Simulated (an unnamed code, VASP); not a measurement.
# TaS2: results and run times by method

The system is a crystal of composition TaS2. A relaxation of cell and atoms at the HSE06 level (3 atoms, 5×5×3 k mesh) finished in 11 min in the unnamed code, on 2 threads of an Intel Xeon at 2.5 GHz (Skylake/Cascade Lake).

Starting cell: 3 atoms, space group P-3m1, edges of 3.350, 3.350 and 5.860 Å, angles of 90°, 90° and 120°, 18.98 Å³ per atom. Relaxations of cell and atoms, computed with the unnamed code. Settings: no spin polarisation.

| Method | Basis | k mesh | Relaxed volume (Å³/atom) | Gap (eV) | Wall time | Hardware |
| --- | --- | --- | --- | --- | --- | --- |
| PBE-D3(BJ) | PAW, 420 eV | 9×9×4 | 18.53 | none | 6.6 s | 2 threads, Arm Neoverse V1 |
| r²SCAN | PAW (an earlier set), 500 eV | 11×11×6 | 20.54 | none | 32 s | 2 threads, Intel Xeon Platinum 8488C (Sapphire Rapids) |
| HSE06 | PAW, 420 eV | 5×5×3 | 22.50 | none | 11 min | 2 threads, Intel Xeon at 2.5 GHz (Skylake/Cascade Lake) |
| PBE0 | PAW, 420 eV | 5×5×3 | 22.51 | none | 3.0 min | 2 threads, Arm Neoverse V1 |
| revPBE0 | PAW, 420 eV | 5×5×3 | 26.18 | none | 4.3 min | 2 threads, Arm Neoverse V1 |

No ratio to PBE-D3(BJ) is drawn for the higher levels, since the runs differ in hardware or settings.

The cell is the same as at the start above. Single points with forces and stress, computed with VASP 6.6.1. Settings: no spin polarisation.

| Method | Basis | k mesh | Gap (eV) | Pressure (GPa) | Largest force (eV/Å) | Hardware | Notes |
| --- | --- | --- | --- | --- | --- | --- | --- |
| LDA | PAW (S, Ta_pv), 520 eV | 9×9×5 | none | 1.8 | 0.826 | 1 MPI rank, Intel Xeon Platinum 8488C (Sapphire Rapids) | also bands on a path |
| LAK | PAW (S, Ta_pv), 520 eV | 9×9×5 | none | 11.7 | 1.271 | 1 MPI rank, Intel Xeon Platinum 8488C (Sapphire Rapids) | also bands on a path |
| HSE06 | PAW (S, Ta_pv), 400 eV | 5×5×3 | none | 6.4 | 0.774 | 1 MPI rank, AMD EPYC 9755 | also fields on a grid |

The forces show that the atoms are well away from equilibrium.

The cell is the same as above. Single points with forces and stress, run with the unnamed code. Settings: plane waves to 420 eV with PAW; a 6×6×4 k mesh; no spin polarisation.

| Method | Gap (eV) | Pressure (GPa) | Largest force (eV/Å) | Wall time | Hardware |
| --- | --- | --- | --- | --- | --- |
| PBE | none | 9.3 | 1.134 | 2.7 s | 1 thread, Intel Xeon at 2.5 GHz (Skylake/Cascade Lake) |
| PBE0 | none | 6.8 | 0.733 | 28 s | 1 × NVIDIA H100 + 2 threads, AMD EPYC 7R13 (Zen 3) |

No ratio is drawn from the two times, since the runs differ in hardware and settings. The forces show that the atoms are well away from equilibrium.

The HSE06 (unnamed code) run was launched with `dft run input.yaml --threads 2 --pin off --max-ram 5632MiB --backend cpu --events-out ev --progress --plain --runs-dir out`.

Each time is the wall time of a single run on a host shared with other jobs, which makes it rough. Other jobs may have used the GPU too. The times of the unnamed code are those of a development build of December 2026. The results hold for the settings shown, and need not be converged.
